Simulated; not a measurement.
# How long does CCSD(T) take for CH4NO2?

CH4NO2 (SMILES O=C=O.[NH4+]) has 8 atoms, and is taken here with a charge of +1 and with spin multiplicity 1. A run at the CCSD(T)/def2-TZVPPD level (222 basis functions) finished in 68 s, on 4 threads of an Arm Neoverse V1. Every run below took under five minutes.

Neighbour distances: C–O 1.14 to 1.17 Å, N–H 1.02 to 1.04 Å. No bond of normal length joins NH4 and CO2, which come within 1.79 Å. Single points, run with an electronic-structure code. Hardware for each run: 4 threads of an Arm Neoverse V1.

| Method | Basis | Energy (hartree) | Correlation energy (hartree) | Wall time | Notes |
| --- | --- | --- | --- | --- | --- |
| BLYP-D4 | def2-TZVPPD (222 functions) | −245.57080 | – | 1.7 s |  |
| PBE-D4 | def2-TZVPPD (222 functions) | −245.34500 | – | 1.4 s |  |
| B97M-V | def2-TZVPPD (222 functions) | −245.55363 | – | 5.5 s |  |
| r²SCAN-D4 | def2-TZVPPD (222 functions) | −245.48397 | – | 2.6 s |  |
| HF | STO-3G (24 functions) | −240.95383 | – | 0.10 s |  |
| B3LYP-D4 | def2-TZVPPD (222 functions) | −245.61566 | – | 2.5 s |  |
| HSE06-D4 | def2-TZVPPD (222 functions) | −245.32900 | – | 2.1 s |  |
| ωB97M-V | def2-TZVPPD (222 functions) | −245.52598 | – | 5.5 s |  |
| B2PLYP | def2-TZVPPD (222 functions) | −245.44215 | – | 3.4 s | 4 frozen orbitals |
| MP2 | def2-QZVPPD (390 functions) | −245.19610 | −0.88976 | 11 s | 4 frozen orbitals |
| CCSD(T) | def2-TZVPPD (222 functions) | −245.16910 | −0.87302 | 68 s | 4 frozen orbitals |

At the same numerical settings on the same kind of machine, ωB97M-V/def2-TZVPPD took about 3.9 times as long as PBE-D4/def2-TZVPPD, B2PLYP/def2-TZVPPD about 2.4 times and CCSD(T)/def2-TZVPPD about 48 times. No ratio to PBE-D4/def2-TZVPPD is drawn for MP2/def2-QZVPPD, since the runs differ in settings.

The CCSD(T)/def2-TZVPPD run was launched with `dft run in.yaml --threads 4 --pin off --events-out ev --progress --plain --max-ram 9574MiB`.

Times are wall-clock times, each measured once on a shared host, where other jobs can slow it. The times of the program are those of a development build of December 2026. Unless noted, its times include a search for a lower state from other starts. The results hold for the settings shown, and need not be converged.
